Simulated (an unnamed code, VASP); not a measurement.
# What PBE and G₀W₀@PBE cost for KBr

The system is a crystal of composition KBr. A run at the G₀W₀@PBE level (2 atoms, 4×4×4 k mesh) took 13 min in the unnamed code, on 2 threads of an Arm Neoverse V1.

Cell: 2 atoms, space group F-43m, edges of 5.216 Å, angles of 60°, 50.17 Å³ per atom. Single points, computed with the unnamed code. Settings: no spin polarisation.

| Method | Basis | k mesh | Gap (eV) | Pressure (GPa) | Wall time | Hardware | Notes |
| --- | --- | --- | --- | --- | --- | --- | --- |
| PBE | PAW, 420 eV | 4×4×4 | 4.28 | 0.3 | 0.60 s | 4 threads, Intel Xeon Platinum 8488C (Sapphire Rapids) | also forces, stress and fields on a grid |
| PBEsol | PAW, 420 eV | 4×4×4 | 4.29 | −0.2 | 0.94 s | 4 threads, Arm Neoverse N1 | also forces, stress and fields on a grid |
| r²SCAN | PAW, 500 eV | 6×6×6 | 4.84 | 0.0 | 6.6 s | 2 threads, Arm Neoverse N1 | also forces, stress and bands on a path |
| HF | PAW, 420 eV | 4×4×4 | 11.28 | 1.1 | 66 s | 2 threads, Arm Neoverse N1 | also forces, stress and bands on a path |
| HSE06 | PAW, 420 eV | 4×4×4 | 5.39 | 0.1 | 13 s | 4 threads, Arm Neoverse N1 | also forces, stress and fields on a grid |
| PBE0 | PAW, 420 eV | 4×4×4 | 6.12 | 0.1 | 52 s | 2 threads, Arm Neoverse N1 | also forces, stress, bands on a path and fields on a grid |
| G₀W₀@PBE | PAW, 420 eV | 4×4×4 | 7.19 | – | 13 min | 2 threads, Arm Neoverse V1 | 693 empty bands; screening to 210 eV; contour deformation |
| G₀W₀@PBE0 | PAW, 420 eV | 4×4×4 | 7.94 | – | 51 s | 1 × NVIDIA H100 + 2 threads, AMD EPYC 7R13 (Zen 3) | 550 empty bands; screening to 180 eV; contour deformation |
| G₀W₀@r²SCAN | PAW, 500 eV | 4×4×4 | 7.45 | – | 20 s | 1 × NVIDIA H100 + 2 threads, AMD EPYC 7R13 (Zen 3) | 550 empty bands; screening to 180 eV; contour deformation |

No ratio to PBE is drawn for the higher levels, since the runs differ in hardware or settings. From PBE to HSE06 the gap goes from 4.28 to 5.39 eV. The 7.19 eV of G₀W₀@PBE is a quasiparticle gap; its starting point has 4.28 eV.

The cell is the same as above. Single points, computed with VASP 6.6.1. Settings: a 4×4×4 k mesh; no spin polarisation.

| Method | Basis | Gap (eV) | Pressure (GPa) | Notes |
| --- | --- | --- | --- | --- |
| PBEsol | PAW (Br, K_sv), 520 eV | 4.29 | −0.2 |  |
| r²SCAN | PAW (Br, K_sv), 520 eV | 4.84 | 0.0 |  |
| HF | PAW (Br, K_sv), 520 eV | 11.30 | 1.0 |  |
| HSE06 | PAW (Br, K_sv), 520 eV | 5.39 | 0.2 |  |
| G₀W₀@PBE | PAW (Br_GW, K_sv_GW), 500 eV | 7.18 | – | 385 bands; screening to 140 eV; PRECFOCK = Fast |

From PBEsol to HSE06 the gap goes from 4.29 to 5.39 eV. The 7.18 eV of G₀W₀@PBE is a quasiparticle gap; its starting point has 4.28 eV.

The starting cell is the same as above. Relaxation of cell and atoms, computed with VASP 6.6.1. Settings: plane waves to 600 eV with PAW (Br, K_sv); a 4×4×4 k mesh; no spin polarisation. HSE06 result: relaxed volume 50.99 Å³/atom, gap 5.36 eV.

Starting cell: 2 atoms, space group F-43m, edges of 5.263 Å, angles of 60°, 51.55 Å³ per atom. Relaxations of cell and atoms, run with VASP 6.6.1. Settings: plane waves to 600 eV with PAW (Br, K_sv); a 6×6×6 k mesh; no spin polarisation.

| Method | Relaxed volume (Å³/atom) | Gap (eV) |
| --- | --- | --- |
| LDA | 45.35 | 4.13 |
| r²SCAN | 50.19 | 4.84 |

The cell relaxes to 50.19 Å³ per atom with r²SCAN, against 45.35 with LDA.

The G₀W₀@PBE (unnamed code) run was launched with `dft run input.yaml --threads 2 --pin off --max-ram 3686MiB --backend cpu --events-out ev --progress --plain --runs-dir out`.

Times are wall-clock times, each measured once on a host shared with other jobs, which makes it rough. Other jobs may have used the GPU too. The times of the unnamed code are those of a development build of December 2026. Gaps are read on the k mesh, which can miss the band edges. The results hold for the settings shown, and need not be converged.
